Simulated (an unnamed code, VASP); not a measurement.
# FeIF: results and run times by method

The system is a slab of composition FeIF. A run at the HSE06 level (3 atoms, 6×6×1 k mesh) took 2.0 min in the unnamed code, on 4 threads of an Arm Neoverse V2.

Cell: 3 atoms, edges of 3.506, 3.506 and 29.547 Å, angles of 90°, 90° and 120°. Single points with forces, stress and bands on a path, computed with the unnamed code. Settings: no spin polarisation. Hardware for each run: 4 threads of an Arm Neoverse V2.

| Method | Basis | k mesh | Gap (eV) | Largest force (eV/Å) | Wall time | Notes |
| --- | --- | --- | --- | --- | --- | --- |
| PBE | PAW, 420 eV | 12×12×1 | 0.36 | 0.387 | 6.7 s | also fields on a grid |
| r²SCAN | PAW, 500 eV | 12×12×1 | 0.87 | 0.001 | 12 s | also fields on a grid |
| HF | PAW, 420 eV | 6×6×1 | 9.22 | 4.542 | 3.0 min |  |
| HSE06 | PAW, 420 eV | 6×6×1 | 3.10 | 1.106 | 2.0 min |  |
| PBE0 | PAW, 420 eV | 6×6×1 | 3.89 | 1.128 | 2.1 min |  |

With matching settings and hardware, PBE0 took about 0.70 times as long as HF. A ratio under one can come from fewer iterations or a quieter host.

The cell is the same as above. Single points with forces and stress, computed with VASP 6.6.1. Settings: plane waves to 520 eV with PAW (F, Fe, I); no spin polarisation. Each run used 1 MPI rank on an AMD EPYC (Zen 5).

| Method | k mesh | Gap (eV) | Largest force (eV/Å) |
| --- | --- | --- | --- |
| PBE | 12×12×1 | 0.36 | 0.357 |
| r²SCAN | 12×12×1 | 0.85 | 0.042 |
| HSE06 | 6×6×1 | 3.09 | 1.161 |

The gap is 0.49 eV wider with r²SCAN than with PBE.

The starting cell is the same as above. Relaxation of the atoms and part of the cell, run with the unnamed code. Settings: plane waves to 420 eV with PAW; a 6×6×1 k mesh; no spin polarisation. HSE06 took 6.8 min on 4 threads of an Arm Neoverse V2. Result: gap 3.07 eV.

Another structure of this composition, at the start: 3 atoms, edges of 3.518, 3.518 and 29.547 Å, angles of 90°, 90° and 120°. Relaxations of the atoms and part of the cell, computed with the unnamed code. Settings: a 12×12×1 k mesh; no spin polarisation. Each run used 4 threads of an Arm Neoverse V2.

| Method | Basis | Gap (eV) | Wall time |
| --- | --- | --- | --- |
| PBEsol | PAW, 420 eV | 0.42 | 22 s |
| r²SCAN | PAW, 500 eV | 0.87 | 37 s |

No ratio is drawn from the two times, since the runs differ in settings.

The HSE06 (unnamed code, single point) run was launched with `dft run input.yaml --threads 4 --pin off --max-ram 5529MiB --backend cpu --events-out ev --progress --plain --runs-dir out`.

Times are wall-clock times, each measured once on a host shared with other jobs, which makes it rough. The unnamed code was a development build of December 2026, and later builds may differ in speed. Gaps lie between the cell's highest filled and lowest empty level on the k mesh. The results hold for the settings shown, and need not be converged.
